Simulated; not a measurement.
The cost of calculations on C2H2F2Ga

C2H2F2Ga (SMILES FC[C+](F)[Ga]) has 7 atoms, and is taken here with a charge of +1 and with spin multiplicity 3, which need not be its ground state. A run at the r²SCAN-D4/def2-SVP level (98 basis functions) took 3.6 s, on 1 thread of an Intel Xeon Platinum 8488C (Sapphire Rapids). Every run below took under ten seconds.

Neighbour distances: Ga–C 2.24 Å, C–F 1.31 to 1.39 Å, C–C 1.48 Å, C–H 1.10 Å. Single points, run with an electronic-structure code. Settings: unrestricted. Each run used 1 thread of an Intel Xeon Platinum 8488C (Sapphire Rapids).

Method     Basis                    Energy (hartree)  Wall time  Notes
r²SCAN-D4  def2-SVP (98 functions)  −2200.97391       3.6 s      no search from other starts
HF         STO-3G (40 functions)    −2172.76875       5.7 s

No cost ratio is given, since the runs differ in settings.

The r²SCAN-D4/def2-SVP run was launched with:
    dft run input.yaml --threads 1 --pin off --max-ram 2610MiB --events-out events.jsonl --progress --plain --runs-dir runs

Times are wall-clock times, each measured once on a host shared with other jobs, which makes it rough. The program was a development build of December 2026, and later builds may differ in speed. Unless noted, its times include a search for a lower state from other starts. The results hold for the settings shown, and need not be converged.
